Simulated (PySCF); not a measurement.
# Timings for C7H18GaNO: PBE and PBE0

C7H18GaNO (SMILES CCOC1C[CH2][GaH2-][N+]1(C)C) has 28 atoms, and is taken here as neutral and with spin multiplicity 1. An NMR calculation at the PBE0/pcSseg-1 level (284 basis functions) took 3.2 min in PySCF, on 1 thread of an Arm Neoverse N1. Every run below took under five minutes.

Neighbour distances include: Ga–N 2.18 Å, Ga–C 2.01 Å, C–O 1.39 to 1.40 Å, C–N 1.46 to 1.48 Å. NMR calculations, run with PySCF 2.14.0 (with in-house routines). Settings: pcSseg-1 (284 functions); density fitting. Hardware for each run: 1 thread of an Arm Neoverse N1.
- PBE: 3.2 min; mean C shielding 135.1 ppm, mean H shielding 28.79 ppm, HOMO–LUMO gap 5.64 eV
- PBE0 (also field gradients and fields on a grid): 3.2 min; mean C shielding 141.6 ppm, mean H shielding 28.98 ppm, HOMO–LUMO gap 7.67 eV

No ratio is drawn from the two times, since the runs differ in settings.

Times are wall-clock times, each measured once on a shared host, where other jobs can slow it. The results hold for the settings shown, and need not be converged.
